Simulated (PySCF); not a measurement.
# How long does PBE0 take for C6H8FN?

C6H8FN (SMILES NCC#CC1CC1F) has 16 atoms, and is taken here as neutral and with spin multiplicity 1. An NMR calculation at the PBE0/IGLO-II level (224 basis functions) finished in 26 s in PySCF, on 1 thread of an Arm Neoverse V2. Every run below took under a minute.

Neighbour distances include: C–F 1.36 Å, C–N 1.46 Å, C–C 1.20 to 1.51 Å, N–H 1.02 Å. NMR calculations, run with PySCF 2.14.0 (with in-house routines). Settings: density fitting. Hardware for each run: 1 thread of an Arm Neoverse V2.

| Method | Basis | Mean C shielding (ppm) | Mean H shielding (ppm) | HOMO–LUMO gap (eV) | Wall time | Notes |
| --- | --- | --- | --- | --- | --- | --- |
| BHandHLYP | 6-31++G** (192 functions) | 150.7 | 29.91 | 8.18 | 22 s |  |
| PBE0 | IGLO-II (224 functions) | 137.5 | 30.14 | 7.56 | 26 s |  |
| ωB97X | pcSseg-1 (176 functions) | 138.0 | 29.81 | 12.14 | 27 s | also field gradients |

No ratio to BHandHLYP/6-31++G** is drawn for PBE0/IGLO-II or ωB97X/pcSseg-1, since the runs differ in settings.

Times are wall-clock times, each measured once on a host shared with other jobs, which makes it rough. The results hold for the settings shown, and need not be converged.
